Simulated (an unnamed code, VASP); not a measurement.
# The cost of calculations on NiBi2

The system is a crystal of composition NiBi2. A run at the r²SCAN level (3 atoms, 8×8×8 k mesh) needed 7.2 min in VASP, with 1 MPI rank on an AMD EPYC 7R13 (Zen 3).

Starting cell: 3 atoms, space group I4/mmm, edges of 6.666 Å, angles of 151.5°, 151.5° and 40.7°, 22.42 Å³ per atom. Relaxation of cell and atoms, run with the unnamed code. Settings: plane waves to 420 eV with PAW; an 8×8×8 k mesh; no spin polarisation; PBEsol. Result: relaxed volume 22.88 Å³/atom, no gap.

Another cell: 3 atoms, space group I4/mmm, edges of 3.310, 3.310 and 6.807 Å, angles of 75.9°, 75.9° and 90°, 23.35 Å³ per atom. Single point with forces and stress, computed with VASP 6.6.1. Settings: plane waves to 660 eV with PAW (Bi_d, Ni); an 8×8×8 k mesh; no spin polarisation. r²SCAN took 7.2 min with 1 MPI rank on an AMD EPYC 7R13 (Zen 3). Result: no gap, pressure −1.5 GPa, largest force 0.922 eV/Å.

The forces show that the atoms are well away from equilibrium. The time of r²SCAN includes a first step with PBE, which took 94 s. A busy host probably lengthened the run of r²SCAN.

Each step of the r²SCAN run was launched with `mpirun -np 1 vasp_std > vasp.out`.

Each time is the wall time of a single run on a shared host, where other jobs can slow it. The results hold for the settings shown, and need not be converged.
